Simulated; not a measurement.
# The cost of calculations on CH9NSiSn

CH9NSiSn (SMILES [NH2][SnH2][CH2][SiH3]) has 13 atoms, and is taken here as neutral and with spin multiplicity 1. A run at the CCSD(T)/def2-TZVPP level (280 basis functions) finished in 6.0 min, on 4 threads of an Arm Neoverse V2. Every run below took under ten minutes.

Neighbour distances include: Sn–N 2.03 Å, Sn–C 2.16 Å, Si–C 1.86 Å, Sn–H 1.71 Å. Single points, computed with an electronic-structure code. Settings: core potential. Each one ran with 4 threads of an Arm Neoverse V2.

| Method | Basis | Energy (hartree) | Correlation energy (hartree) | HOMO–LUMO gap (eV) | Dipole (D) | Wall time | Notes |
| --- | --- | --- | --- | --- | --- | --- | --- |
| PBE-D4 | def2-TZVPP (280 functions) | −601.81880 | – | 4.89 | 1.05 | 3.3 s | also forces |
| r²SCAN-D4 | def2-TZVPP (280 functions) | −602.09975 | – | 5.59 | 1.11 | 7.0 s | also forces |
| B3LYP-D4 | def2-TZVPP (280 functions) | −602.22372 | – | 6.52 | 1.18 | 7.0 s | also forces |
| PBE0-D4 | def2-TZVPP (280 functions) | −601.87454 | – | 7.04 | – | 4.2 s |  |
| ωB97X-V | def2-TZVPP (280 functions) | −602.01332 | – | 11.21 | – | 11 s |  |
| B2PLYP | def2-TZVPP (280 functions) | −601.68252 | – | – | – | 8.0 s | 11 frozen orbitals |
| MP2 | def2-QZVPP (536 functions) | −601.00965 | −1.11431 | – | – | 32 s | 11 frozen orbitals |
| CCSD(T) | def2-TZVPP (280 functions) | −600.82010 | −0.94072 | – | – | 6.0 min | 11 frozen orbitals |

With matching settings and hardware, r²SCAN-D4/def2-TZVPP took about 2.2 times as long as PBE-D4/def2-TZVPP, and B3LYP-D4/def2-TZVPP about 2.2 times. No ratio to PBE-D4/def2-TZVPP is drawn for the other higher levels, since the runs differ in settings.

The CCSD(T)/def2-TZVPP run was launched with `dft run in.yaml --threads 4 --pin off --events-out ev --progress --plain --max-ram 10444MiB`.

Each time is the wall time of a single run on a shared host, where other jobs can slow it. The program was a development build of December 2026, and later builds may differ in speed. Unless noted, its times include a search for a lower state from other starts. Results belong to these settings; their convergence is not shown here.
